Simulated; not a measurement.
# How long does CCSD(T) take for C5H3NO?

C5H3NO (SMILES C#Cc1cocn1) has 10 atoms, and is taken here as neutral and with spin multiplicity 1. A run at the CCSD(T)/def2-SVP level (113 basis functions) took 14 s, on 2 threads of an Intel Xeon at 2.7 GHz. Every run below took under a minute.

Neighbour distances: C–O 1.36 Å, C–N 1.29 to 1.40 Å, C–C 1.21 to 1.42 Å, C–H 1.07 to 1.09 Å. Single points, computed with an electronic-structure code. Hardware for each run: 2 threads of an Intel Xeon at 2.7 GHz.
- MP2 (def2-TZVPP, 259 functions; 7 frozen orbitals): 9.0 s; energy −321.61549 hartree, correlation energy −1.18971 hartree
- CCSD(T) (def2-SVP, 113 functions; 7 frozen orbitals): 14 s; energy −321.09938 hartree, correlation energy −1.04153 hartree

No cost ratio is given, since the runs differ in settings.

Another geometry was used too. Neighbour distances: C–O 1.34 to 1.35 Å, C–N 1.29 to 1.38 Å, C–C 1.20 to 1.41 Å, C–H 1.05 to 1.07 Å. Single point, run with an electronic-structure code. Settings: def2-SVP (113 functions); no search from other starts. r²SCAN-D4 took 2.2 s on 2 threads of an Arm Neoverse V2. Result: energy −321.79789 hartree, HOMO–LUMO gap 4.69 eV.

The CCSD(T)/def2-SVP run was launched with `dft run input.yaml --threads 2 --pin off --max-ram 4350MiB --events-out events.jsonl --progress --plain --runs-dir runs`.

Each time is the wall time of a single run on a shared host, where other jobs can slow it. The program was a development build of December 2026, and later builds may differ in speed. Unless noted, its times include a search for a lower state from other starts. Results belong to these settings; their convergence is not shown here.
